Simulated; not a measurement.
# C5H6OS2: results and run times by method

C5H6OS2 (SMILES COC1=CCC(=S)S1) has 14 atoms, and is taken here as neutral and with spin multiplicity 1. A run at the r²SCAN-D4/def2-SVP level (150 basis functions) took 2.3 s, on 4 threads of an Arm Neoverse V1. Every run below took under ten seconds.

Neighbour distances: C–S 1.62 to 1.77 Å, C–O 1.34 to 1.41 Å, C–C 1.33 to 1.50 Å, C–H 1.07 to 1.10 Å. Single points, run with an electronic-structure code. Hardware for each run: 4 threads of an Arm Neoverse V1.
- r²SCAN-D4 (def2-SVP, 150 functions; no search from other starts): 2.3 s; energy −1065.06271 hartree
- HF (STO-3G, 54 functions): 0.24 s; energy −1050.67265 hartree

No cost ratio is given, since the runs differ in settings.

The r²SCAN-D4/def2-SVP run was launched with `dft run input.yaml --threads 4 --pin off --max-ram 7830MiB --events-out events.jsonl --progress --plain --runs-dir runs`.

Each time is the wall time of a single run on a host shared with other jobs, which makes it rough. The program was a development build of December 2026, and later builds may differ in speed. Unless noted, its times include a search for a lower state from other starts. Results belong to these settings; their convergence is not shown here.
